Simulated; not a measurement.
# Hf3Si2 at 5 levels of theory: results, times and hardware

Hf3Si2 has 5 atoms, and is taken here as neutral and with spin multiplicity 5, which need not be its ground state. A run at the PBE0-D4/def2-TZVP level (194 basis functions) needed 14 s, on 4 threads of an Arm Neoverse V2, building on an earlier run. Every run below took under a minute.

Neighbour distances: Hf–Hf 2.83 to 3.03 Å, Hf–Si 2.58 to 2.60 Å. Single points, computed with an electronic-structure code. Settings: def2-TZVP (194 functions); unrestricted; no search from other starts; core potential; started from an earlier run. Each one ran with 4 threads of an Arm Neoverse V2.

| Method | Energy (hartree) | Wall time |
| --- | --- | --- |
| PBE-D4 | −722.71511 | 8.0 s |
| r²SCAN-D4 | −722.92452 | 22 s |
| BHLYP-D4 | −722.53681 | 30 s |
| CAM-B3LYP-D4 | −722.69622 | 32 s |
| PBE0-D4 | −722.63220 | 14 s |

No ratio to PBE-D4 is drawn for the higher levels, because of a start from an earlier run.

The PBE0-D4 run was launched with `dft run in.yaml --threads 4 --pin off --events-out ev --progress --plain --max-ram 4787MiB`.

Each time is the wall time of a single run on a shared host, where other jobs can slow it. The times of the program are those of a development build of December 2026. The results hold for the settings shown, and need not be converged.
